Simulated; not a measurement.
# NaLuO2: results and run times by method

The system is a crystal of composition NaLuO2. A run at the HSE06 level (4 atoms, 6×6×6 k mesh) finished in 2.9 min, on 2 threads of an Arm Neoverse V1. Every run below took under ten minutes.

Cell: 4 atoms, space group R-3m, edges of 5.805 Å, angles of 33.2°, 13.05 Å³ per atom. Single points with forces and stress, computed with an electronic-structure code. Settings: no spin polarisation.

| Method | Basis | k mesh | Gap (eV) | Pressure (GPa) | Largest force (eV/Å) | Wall time | Hardware | Notes |
| --- | --- | --- | --- | --- | --- | --- | --- | --- |
| PBE | PAW, 420 eV | 6×6×6 | 3.77 | 3.8 | 0.154 | 2.6 s | 4 threads, Intel Xeon at 2.5 GHz (Skylake/Cascade Lake) |  |
| r²SCAN | PAW, 500 eV | 8×8×8 | 4.42 | 0.0 | 0.003 | 7.2 s | 2 threads, Arm Neoverse V1 |  |
| HSE06 | PAW, 420 eV | 6×6×6 | 5.59 | 1.2 | 0.011 | 2.9 min | 2 threads, Arm Neoverse V1 | also bands on a path and fields on a grid |
| PBE0 | PAW, 420 eV | 6×6×6 | 6.31 | 1.3 | 0.009 | 2.8 min | 2 threads, Arm Neoverse V1 | also bands on a path |
| r²SCAN0 | PAW, 500 eV | 6×6×6 | 6.77 | −0.9 | 0.085 | 4.1 min | 2 threads, Arm Neoverse V1 | also bands on a path |

No ratio to PBE is drawn for the higher levels, since the runs differ in hardware and settings. From PBE to HSE06 the gap goes from 3.77 to 5.59 eV.

The starting cell is the same as above. Relaxation of cell and atoms, computed with an electronic-structure code. Settings: plane waves to 420 eV with PAW; a 6×6×6 k mesh; no spin polarisation. HSE06 took 7.5 min on 2 threads of an Arm Neoverse V1. Result: relaxed volume 13.22 Å³/atom, gap 5.49 eV.

Starting cell: 4 atoms, space group R-3m, edges of 5.896 Å, angles of 33°, 13.51 Å³ per atom. Relaxations of cell and atoms, run with an electronic-structure code. Settings: an 8×8×8 k mesh; no spin polarisation. Each run used 2 threads of an Arm Neoverse V1.

| Method | Basis | Relaxed volume (Å³/atom) | Gap (eV) | Wall time |
| --- | --- | --- | --- | --- |
| PBEsol | PAW, 420 eV | 13.00 | 3.64 | 23 s |
| r²SCAN | PAW, 500 eV | 13.05 | 4.42 | 34 s |

No cost ratio is given, since the runs differ in settings.

The HSE06 (single point) run was launched with `dft run input.yaml --threads 2 --pin off --max-ram 2211MiB --backend cpu --events-out ev --progress --plain --runs-dir out`.

Each time is the wall time of a single run on a shared host, where other jobs can slow it. The program was a development build of December 2026, and later builds may differ in speed. Gaps are read on the k mesh, which can miss the band edges. The results hold for the settings shown, and need not be converged.
